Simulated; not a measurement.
# What PBE and r²SCAN cost for CoH3

The system is a crystal of composition CoH3. A run at the r²SCAN level (4 atoms, 12×12×12 k mesh) took 4.4 s, on 1 thread of an Intel Xeon Platinum 8488C (Sapphire Rapids).

Starting cell: 8 atoms, space group P6/mmm, edges of 4.024, 4.024 and 4.989 Å, angles of 90°, 90° and 120°, 8.75 Å³ per atom. Relaxation of cell and atoms, computed with an electronic-structure code. Further output: populations. Settings: plane waves to 420 eV with PAW; a 4×4×3 k mesh; spin-polarised. PBE took 39 s on 1 thread of an Intel Xeon Platinum 8488C (Sapphire Rapids). Result: relaxed volume 6.02 Å³/atom, no gap, net moment 2.00 μB.

Another cell: 4 atoms, space group P6/mmm, edges of 2.899, 2.899 and 3.161 Å, angles of 90°, 90° and 120°, 5.75 Å³ per atom. Single point with forces and stress, computed with an electronic-structure code. Settings: plane waves to 500 eV with PAW; a 12×12×12 k mesh; no spin polarisation. r²SCAN took 4.4 s on 1 thread of an Intel Xeon Platinum 8488C (Sapphire Rapids). Result: no gap, pressure −3.7 GPa.

The r²SCAN run was launched with `dft run input.yaml --threads 1 --pin off --max-ram 2560MiB --backend cpu --events-out ev --progress --plain --runs-dir out`.

Each time is the wall time of a single run on a shared host, where other jobs can slow it. The program was a development build of December 2026, and later builds may differ in speed. The 4×4×3 mesh is coarse, and a denser one would cost more. The results hold for the settings shown, and need not be converged.
